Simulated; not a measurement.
# What HF and r²SCAN cost for CuPBrF3

CuPBrF3 has 6 atoms, and is taken here as neutral and with spin multiplicity 3, which need not be its ground state. A run at the r²SCAN-D4/def2-SVP level (123 basis functions) took 10 s, on 2 threads of an Arm Neoverse V1. Every run below took under a minute.

Neighbour distances: Cu–Br 2.24 Å, Cu–P 2.52 Å, Cu–F 1.71 Å, P–F 1.61 Å. Single points, computed with an electronic-structure code. Settings: unrestricted. Each run used 2 threads of an Arm Neoverse V1.

| Method | Basis | Energy (hartree) | Wall time | Notes |
| --- | --- | --- | --- | --- |
| r²SCAN-D4 | def2-SVP (123 functions) | −4854.55465 | 10 s | no search from other starts |
| HF | STO-3G (60 functions) | −4796.26519 | 26 s |  |

No cost ratio is given, since the runs differ in settings.

The r²SCAN-D4/def2-SVP run was launched with `dft run input.yaml --threads 2 --pin off --max-ram 5220MiB --events-out events.jsonl --progress --plain --runs-dir runs`.

Each time is the wall time of a single run on a shared host, where other jobs can slow it. The program was a development build of December 2026, and later builds may differ in speed. Unless noted, its times include a search for a lower state from other starts. The results hold for the settings shown, and need not be converged.
